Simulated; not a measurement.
# The cost of calculations on WH6BrF

WH6BrF has 9 atoms, and is taken here as neutral and with spin multiplicity 1. A geometry optimisation at the PBE0/def2-mTZVP level (109 basis functions) needed 44 s, on 4 threads of an Arm Neoverse V2. Every run below took under a minute.

Neighbour distances at the start: W–F 1.87 Å, W–H 1.65 to 1.70 Å, Br–H 1.50 Å. No bond of normal length joins WH5F and HBr, which come within 2.12 Å. Geometry optimisation, computed with an electronic-structure code. Settings: def2-mTZVP (109 functions); core potential. PBE0 took 44 s on 4 threads of an Arm Neoverse V2. Result: energy −2744.23065 hartree, dipole 4.33 D.

Neighbour distances at the start: W–F 1.87 Å, W–H 1.66 to 1.72 Å, Br–H 1.51 Å. No bond of normal length joins WH5F and HBr, which come within 1.86 Å. Geometry optimisation, computed with an electronic-structure code. Settings: def2-SVP (108 functions); core potential. PBE-D4 took 24 s on 2 threads of an Intel Xeon 6975P-C (Granite Rapids). Result: energy −2743.82952 hartree, dipole 1.16 D.

The PBE0/def2-mTZVP run was launched with `dft run input.yaml --threads 4 --pin off --max-ram 5120MiB --backend cpu --events-out ev --progress --plain --runs-dir out`.

Times are wall-clock times, each measured once on a host shared with other jobs, which makes it rough. The program was a development build of December 2026, and later builds may differ in speed. Unless noted, its times include a search for a lower state from other starts. Results belong to these settings; their convergence is not shown here.
